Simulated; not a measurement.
# C4H5N at 2 levels of theory: results, times and hardware

C4H5N has 10 atoms, and is taken here with a charge of −1 and with spin multiplicity 2. A run at the B97/def2-SVP level (95 basis functions) took 31 s, on 2 threads of an Arm Neoverse V1.

Neighbour distances: C–N 1.41 to 1.49 Å, C–C 1.27 to 1.33 Å, C–H 1.07 to 1.09 Å. Single points with forces, computed with an electronic-structure code. Settings: unrestricted. Each run used 2 threads of an Arm Neoverse V1.

| Method | Basis | Energy (hartree) | Wall time |
| --- | --- | --- | --- |
| BLYP | 6-31G (55 functions) | −209.77151 | 13 s |
| B97 | def2-SVP (95 functions) | −209.71446 | 31 s |

No cost ratio is given, since the runs differ in settings.

The B97/def2-SVP run was launched with `dft run in.yaml --threads 2 --pin off --events-out ev --progress --plain --max-ram 4352MiB`.

Each time is the wall time of a single run on a shared host, where other jobs can slow it. The times of the program are those of a development build of December 2026. Unless noted, its times include a search for a lower state from other starts. The results hold for the settings shown, and need not be converged.
